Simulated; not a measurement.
Timings for Ga15SnN16: PBE, HSE06 and more

The system is a supercell of composition Ga15SnN16. A run at the HSE06 level (32 atoms, 1×1×1 shifted k mesh) took 2.3 min, on 8 threads of an Arm Neoverse V1, building on an earlier run. Every run below took under five minutes.

Cell: 32 atoms, edges of 6.437, 6.437 and 10.487 Å, angles of 90°, 90° and 120°, 11.76 Å³ per atom. Single points with forces, computed with an electronic-structure code. Settings: a 1×1×1 shifted k mesh; spin-polarised; total moment held. Each run used 8 threads of an Arm Neoverse V1.

Method  Basis                         Gap (eV)  Largest force (eV/Å)  Net moment (μB)  Wall time  Notes
PBE     PAW (an earlier set), 550 eV  0.42      0.025                 1.00             12 s
r²SCAN  PAW (an earlier set), 500 eV  0.74      0.219                 1.00             17 s
HSE06   PAW (an earlier set), 420 eV  1.38      0.191                 1.00             2.3 min    started from an earlier run; also populations, field gradients and analysis of states

No ratio to PBE is drawn for r²SCAN or HSE06, since the runs differ in settings. At one k point in this cell, the results of HSE06 may be off.

The HSE06 run was launched with:
    dft run input.yaml --threads 8 --pin off --max-ram 18841MiB --backend cpu --events-out ev --progress --plain --runs-dir out

Each time is the wall time of a single run on a shared host, where other jobs can slow it. The program was a development build of December 2026, and later builds may differ in speed. With spin, its times can include a search for a lower state. Gaps lie between the cell's highest filled and lowest empty level on the k mesh. The 1×1×1 mesh is coarse, and a denser one would cost more. The results hold for the settings shown, and need not be converged.
